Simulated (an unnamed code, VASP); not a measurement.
# Timings for K3ScCl6: PBEsol and r²SCAN

The system is a crystal of composition K3ScCl6. A relaxation of cell and atoms at the r²SCAN+rVV10 level (10 atoms, 4×4×4 k mesh) needed 3.4 min in the unnamed code, on 4 threads of an Intel Xeon at 2.6 GHz (Ice Lake).

Starting cell: 10 atoms, space group C2, edges of 7.303, 7.303 and 7.541 Å, angles of 99.9°, 99.9° and 117.7°, 33.59 Å³ per atom. Relaxation of cell and atoms, run with the unnamed code. Further output: fields on a grid. Settings: plane waves to 500 eV with PAW; a 4×4×4 k mesh; no spin polarisation. r²SCAN+rVV10 took 3.4 min on 4 threads of an Intel Xeon at 2.6 GHz (Ice Lake). Result: relaxed volume 32.24 Å³/atom, gap 4.64 eV.

The cell is the same as at the start above. Single point with forces and stress, computed with VASP 6.6.1. Settings: plane waves to 500 eV with PAW (Cl, K_sv, Sc_sv); a 4×4×4 k mesh; no spin polarisation; PBEsol. Result: gap 4.25 eV, pressure 0.1 GPa, largest force 0.024 eV/Å.

The r²SCAN+rVV10 run was launched with `dft run input.yaml --threads 4 --pin off --max-ram 4608MiB --backend cpu --events-out ev --progress --plain --runs-dir out`.

Each time is the wall time of a single run on a shared host, where other jobs can slow it. The times of the unnamed code are those of a development build of December 2026. Gaps are read on the k mesh, which can miss the band edges. The results hold for the settings shown, and need not be converged.
